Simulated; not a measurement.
# CH7GaSZn: results and run times by method

CH7GaSZn (SMILES [ZnH][CH2][SH+][GaH3-]) has 11 atoms, and is taken here as neutral and with spin multiplicity 1. A run at the r²SCAN-D4/def2-SVP level (130 basis functions) needed 3.6 s, on 2 threads of an Arm Neoverse V1.

Neighbour distances include: Ga–S 2.48 Å, Zn–C 2.01 Å, C–S 1.85 Å, Ga–H 1.54 to 1.56 Å. Single points, run with an electronic-structure code. Hardware for each run: 2 threads of an Arm Neoverse V1.

| Method | Basis | Energy (hartree) | Wall time | Notes |
| --- | --- | --- | --- | --- |
| r²SCAN-D4 | def2-SVP (130 functions) | −4143.97128 | 3.6 s | no search from other starts |
| HF | STO-3G (57 functions) | −4092.69599 | 0.97 s |  |

No ratio is drawn from the two times, since the runs differ in settings.

The r²SCAN-D4/def2-SVP run was launched with `dft run input.yaml --threads 2 --pin off --max-ram 4350MiB --events-out events.jsonl --progress --plain --runs-dir runs`.

Times are wall-clock times, each measured once on a host shared with other jobs, which makes it rough. The times of the program are those of a development build of December 2026. Unless noted, its times include a search for a lower state from other starts. The results hold for the settings shown, and need not be converged.
